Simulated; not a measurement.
# How long does r²SCAN take for C2H7BMg?

C2H7BMg has 11 atoms, and is taken here as neutral and with spin multiplicity 1. A run at the r²SCAN-D4/def2-SVP level (95 basis functions) finished in 1.7 s, on 2 threads of an Arm Neoverse V1.

Neighbour distances include: Mg–C 2.67 Å, Mg–B 2.11 Å, C–C 1.20 Å, Mg–H 1.85 Å. No bond of normal length joins its 5 pieces, which come within 0.81 Å. Single points, computed with an electronic-structure code. Hardware for each run: 2 threads of an Arm Neoverse V1.
- r²SCAN-D4 (def2-SVP, 95 functions; no search from other starts): 1.7 s; energy −304.70543 hartree
- HF (STO-3G, 31 functions): 0.12 s; energy −299.84836 hartree

No ratio is drawn from the two times, since the runs differ in settings.

The r²SCAN-D4/def2-SVP run was launched with `dft run input.yaml --threads 2 --pin off --max-ram 4350MiB --events-out events.jsonl --progress --plain --runs-dir runs`.

Each time is the wall time of a single run on a shared host, where other jobs can slow it. The program was a development build of December 2026, and later builds may differ in speed. Unless noted, its times include a search for a lower state from other starts. The results hold for the settings shown, and need not be converged.
